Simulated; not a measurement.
Timings for C2HClOZn: LDA, CCSD(T) and more

C2HClOZn (SMILES OC#[C][Zn][Cl]) has 6 atoms, and is taken here as neutral and with spin multiplicity 1. A run at the CCSD(T)/def2-TZVPP level (213 basis functions) needed 1.8 min, on 4 threads of an Arm Neoverse V1. Every run below took under five minutes.

Neighbour distances include: Zn–Cl 2.09 Å, Zn–C 1.84 Å, C–O 1.30 Å, C–C 1.21 Å. Single points, computed with an electronic-structure code. Each run used 4 threads of an Arm Neoverse V1.

Method        Basis                       Energy (hartree)  Correlation energy (hartree)  HOMO–LUMO gap (eV)  Dipole (D)  Wall time  Notes
LDA           def2-TZVPP (213 functions)  −2386.08819       –                             4.73                –           1.1 s
BLYP-D4       def2-TZVPP (213 functions)  −2391.75777       –                             4.65                –           1.9 s
B97M-V        def2-TZVPP (213 functions)  −2391.19915       –                             5.11                –           8.5 s
r²SCAN-D4     def2-TZVPP (213 functions)  −2391.57267       –                             5.27                3.58        5.5 s      also forces
CAM-B3LYP-D4  def2-TZVPP (213 functions)  −2391.76196       –                             8.95                –           4.2 s
HSE06-D4      def2-TZVPP (213 functions)  −2391.11052       –                             6.01                –           3.7 s
PBE0-D4       def2-TZVPP (213 functions)  −2391.12716       –                             6.77                –           3.7 s
PBE-QIDH      def2-TZVPP (213 functions)  −2390.76945       –                             –                   –           5.5 s      17 frozen orbitals
MP2           def2-QZVPP (371 functions)  −2389.92429       −1.31054                      –                   –           17 s       17 frozen orbitals
RPA@PBE       def2-TZVPP (213 functions)  −2390.20621       −1.73373                      –                   –           3.9 s      17 frozen orbitals
CCSD(T)       def2-TZVPP (213 functions)  −2389.78957       −1.23623                      –                   –           1.8 min    17 frozen orbitals

At the same numerical settings on the same kind of machine, PBE-QIDH/def2-TZVPP took about 4.8 times as long as LDA/def2-TZVPP, RPA@PBE/def2-TZVPP about 3.4 times and CCSD(T)/def2-TZVPP about 92 times. No ratio to LDA/def2-TZVPP is drawn for r²SCAN-D4/def2-TZVPP or MP2/def2-QZVPP, since the runs differ in settings.

The CCSD(T)/def2-TZVPP run was launched with:
    dft run in.yaml --threads 4 --pin off --events-out ev --progress --plain --max-ram 10444MiB

Times are wall-clock times, each measured once on a shared host, where other jobs can slow it. The times of the program are those of a development build of December 2026. Unless noted, its times include a search for a lower state from other starts. Results belong to these settings; their convergence is not shown here.
